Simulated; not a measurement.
Timings for VN2H5O2: PBE0, CCSD(T) and more

VN2H5O2 (SMILES [NH]=[V]([NH2])([OH])[OH]) has 10 atoms, and is taken here as neutral and with spin multiplicity 3, which need not be its ground state. A run at the CCSD(T)/def2-SVP level (112 basis functions) needed 87 s, on 2 threads of an Intel Xeon 6975P-C (Granite Rapids). Every run below took under five minutes.

Neighbour distances: V–O 1.77 Å, V–N 1.82 to 1.85 Å, O–H 0.96 to 0.97 Å, N–H 1.02 to 1.03 Å. Single points, computed with an electronic-structure code. Settings: unrestricted. Hardware for each run: 2 threads of an Intel Xeon 6975P-C (Granite Rapids).

Method   Basis                       Energy (hartree)  Correlation energy (hartree)  Wall time  Notes
MP2      def2-TZVPP (258 functions)  −1205.93217       −1.38423                      75 s       9 frozen orbitals
CCSD(T)  def2-SVP (112 functions)    −1205.18030       −1.10856                      87 s       9 frozen orbitals

No cost ratio is given, since the runs differ in settings.

Another geometry was used too. Neighbour distances: V–O 1.77 Å, V–N 1.60 to 1.82 Å, O–H 0.96 Å, N–H 1.01 to 1.02 Å. Single point, run with an electronic-structure code. Settings: def2-TZVPD (247 functions); unrestricted. PBE0 took 59 s on 2 threads of an Intel Xeon 6975P-C (Granite Rapids). Result: energy −1206.56253 hartree.

The CCSD(T)/def2-SVP run was launched with:
    dft run input.yaml --threads 2 --pin off --max-ram 5220MiB --events-out events.jsonl --progress --plain --runs-dir runs

Times are wall-clock times, each measured once on a host shared with other jobs, which makes it rough. The program was a development build of December 2026, and later builds may differ in speed. Unless noted, its times include a search for a lower state from other starts. The results hold for the settings shown, and need not be converged.
